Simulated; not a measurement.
Cs3F2 at 3 levels of theory: results, times and hardware

Cs3F2 has 5 atoms, and is taken here with a charge of +1 and with spin multiplicity 3, which need not be its ground state. A run at the PBE0-D4/def2-TZVP level (149 basis functions) took 19 s, on 4 threads of an Arm Neoverse V1. Every run below took under a minute.

Neighbour distances: Cs–Cs 4.17 to 4.93 Å, Cs–F 2.61 to 2.76 Å. Single points, computed with an electronic-structure code. Settings: def2-TZVP (149 functions); unrestricted; no search from other starts; core potential. Each run used 4 threads of an Arm Neoverse V1.

Method     Energy (hartree)  Wall time  Notes
PBE-D4     −259.93370        15 s       started from an earlier run
r²SCAN-D4  −260.04145        27 s       started from an earlier run
PBE0-D4    −259.88500        19 s

No ratio to PBE-D4 is drawn for r²SCAN-D4 or PBE0-D4, because of different settings or a start from an earlier run.

The PBE0-D4 run was launched with:
    dft run in.yaml --threads 4 --pin off --events-out ev --progress --plain --max-ram 3916MiB

Each time is the wall time of a single run on a host shared with other jobs, which makes it rough. The times of the program are those of a development build of December 2026. The results hold for the settings shown, and need not be converged.
